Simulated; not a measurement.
# C5H16BNSi: results and run times by method

C5H16BNSi (SMILES BN(C(C)C)[SiH](C)C) has 24 atoms, and is taken here as neutral and with spin multiplicity 1. A run at the CCSD(T)/def2-TZVPP level (483 basis functions) finished in 33 s, on one NVIDIA H100 GPU and 4 threads of an AMD EPYC 7R13 (Zen 3). Every run below took under a minute.

Neighbour distances include: Si–N 1.76 Å, Si–C 1.87 Å, C–N 1.48 Å, B–N 1.39 Å. Single points, run with an electronic-structure code. Each run used one NVIDIA H100 GPU and 4 threads of an AMD EPYC 7R13 (Zen 3).

| Method | Basis | Energy (hartree) | Correlation energy (hartree) | HOMO–LUMO gap (eV) | Dipole (D) | Wall time | Notes |
| --- | --- | --- | --- | --- | --- | --- | --- |
| BLYP-D4 | def2-TZVPP (483 functions) | −569.32326 | – | 5.49 | – | 4.0 s |  |
| revPBE-D4 | def2-TZVPP (483 functions) | −569.35445 | – | 5.53 | – | 6.0 s |  |
| B97M-V | def2-TZVPP (483 functions) | −569.38959 | – | 6.04 | – | 8.0 s |  |
| r²SCAN-D4 | def2-TZVPP (483 functions) | −569.25387 | – | 6.03 | 2.30 | 4.4 s | also forces |
| HSE06-D4 | def2-TZVPP (483 functions) | −568.96839 | – | 6.86 | – | 3.4 s |  |
| LC-ωPBE | def2-TZVPP (483 functions) | −569.18712 | – | 12.54 | – | 5.5 s |  |
| PBE0-D4 | def2-TZVPP (483 functions) | −568.99444 | – | 7.64 | – | 4.1 s |  |
| B2PLYP | def2-TZVPP (483 functions) | −569.06225 | – | – | – | 6.0 s | 12 frozen orbitals |
| MP2 | def2-QZVPP (949 functions) | −568.35224 | −1.41391 | – | – | 7.5 s | 12 frozen orbitals |
| RPA@PBE | def2-TZVPP (483 functions) | −569.10412 | −2.27209 | – | – | 5.5 s | 12 frozen orbitals |
| CCSD(T) | def2-TZVPP (483 functions) | −568.38980 | −1.47406 | – | – | 33 s | 12 frozen orbitals |

No ratio to BLYP-D4/def2-TZVPP is drawn for the higher levels, because of different settings or a GPU on a shared host.

The CCSD(T)/def2-TZVPP run was launched with `dft run in.yaml --threads 4 --pin off --events-out ev --progress --plain --max-ram 66560MiB --backend cuda --devices 0, --max-vram 37GiB`.

Each time is the wall time of a single run on a host shared with other jobs, which makes it rough. Other jobs may have used the GPU too. The times of the program are those of a development build of December 2026. Unless noted, its times include a search for a lower state from other starts. Results belong to these settings; their convergence is not shown here.
